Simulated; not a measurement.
# Timings for CH2B2ClFO: revPBE and B2PLYP

CH2B2ClFO has 8 atoms, and is taken here with a charge of +1 and with spin multiplicity 2. A run at the B2PLYP/6-31G level (62 basis functions) took 4.0 s, on 4 threads of an Arm Neoverse V2. Every run below took under ten seconds.

Neighbour distances include: B–Cl 1.75 Å, B–F 1.32 Å, C–O 1.48 Å, B–O 1.33 Å. Single point with forces, run with an electronic-structure code. Settings: 6-31G (62 functions); unrestricted. B2PLYP (10 frozen orbitals) took 4.0 s on 4 threads of an Arm Neoverse V2. Result: energy −723.35079 hartree.

Another geometry was used too. Neighbour distances include: B–Cl 1.91 Å, B–F 1.16 Å, C–O 1.41 Å, B–O 1.34 Å. The geometry need not be a minimum. Single point, run with an electronic-structure code. Settings: cc-pVTZ-DK (212 functions); unrestricted; no search from other starts. revPBE-D3(BJ) took 8.5 s on 4 threads of an Arm Neoverse V2. Result: energy −725.49043 hartree.

The B2PLYP/6-31G run was launched with `dft run in.yaml --threads 4 --pin off --events-out ev --progress --plain --max-ram 10444MiB`.

Times are wall-clock times, each measured once on a shared host, where other jobs can slow it. The times of the program are those of a development build of December 2026. Unless noted, its times include a search for a lower state from other starts. The results hold for the settings shown, and need not be converged.
